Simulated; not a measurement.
What LDA and CCSD(T) cost for CH4Cl2MoO3

CH4Cl2MoO3 (SMILES C[O][Mo](=[O])([OH])([Cl])[Cl]) has 11 atoms, and is taken here as neutral and with spin multiplicity 1. A run at the CCSD(T)/def2-TZVPP level (320 basis functions) finished in 27 s, on one NVIDIA H100 GPU and 2 threads of an AMD EPYC 7R13 (Zen 3). Every run below took under a minute.

Neighbour distances include: Mo–Cl 2.32 Å, Mo–O 1.65 to 1.86 Å, C–O 1.39 Å, O–H 0.96 Å. Single points, computed with an electronic-structure code. Settings: core potential. Each one ran with one NVIDIA H100 GPU and 2 threads of an AMD EPYC 7R13 (Zen 3).

Method     Basis                       Energy (hartree)  Correlation energy (hartree)  HOMO–LUMO gap (eV)  Dipole (D)  Wall time  Notes
LDA        def2-TZVPP (320 functions)  −1250.12139       –                             2.84                –           13 s
revPBE-D4  def2-TZVPP (320 functions)  −1255.00478       –                             2.87                –           10 s
B97M-V     def2-TZVPP (320 functions)  −1254.85753       –                             3.23                –           13 s
r²SCAN-D4  def2-TZVPP (320 functions)  −1255.01752       –                             3.14                2.85        13 s       also forces
HSE06-D4   def2-TZVPP (320 functions)  −1254.51655       –                             4.13                –           7.0 s
PBE0-D4    def2-TZVPP (320 functions)  −1254.54469       –                             4.91                –           7.0 s
ωB97X-V    def2-TZVPP (320 functions)  −1254.85826       –                             9.38                –           12 s
PBE-QIDH   def2-TZVPP (320 functions)  −1254.27215       –                             –                   –           13 s       14 frozen orbitals
MP2        def2-QZVPP (569 functions)  −1253.66461       −2.06470                      –                   –           13 s       14 frozen orbitals
RPA@PBE    def2-TZVPP (320 functions)  −1254.24338       −2.80875                      –                   –           9.0 s      14 frozen orbitals
CCSD(T)    def2-TZVPP (320 functions)  −1253.52250       −1.96683                      –                   –           27 s       14 frozen orbitals

No ratio to LDA/def2-TZVPP is drawn for the higher levels, because of different settings or a GPU on a shared host.

The CCSD(T)/def2-TZVPP run was launched with:
    dft run in.yaml --threads 2 --pin off --events-out ev --progress --plain --max-ram 32768MiB --backend cuda --devices 0, --max-vram 18GiB

Times are wall-clock times, each measured once on a shared host, where other jobs can slow it. Other jobs may have used the GPU too. The program was a development build of December 2026, and later builds may differ in speed. Unless noted, its times include a search for a lower state from other starts. Results belong to these settings; their convergence is not shown here.
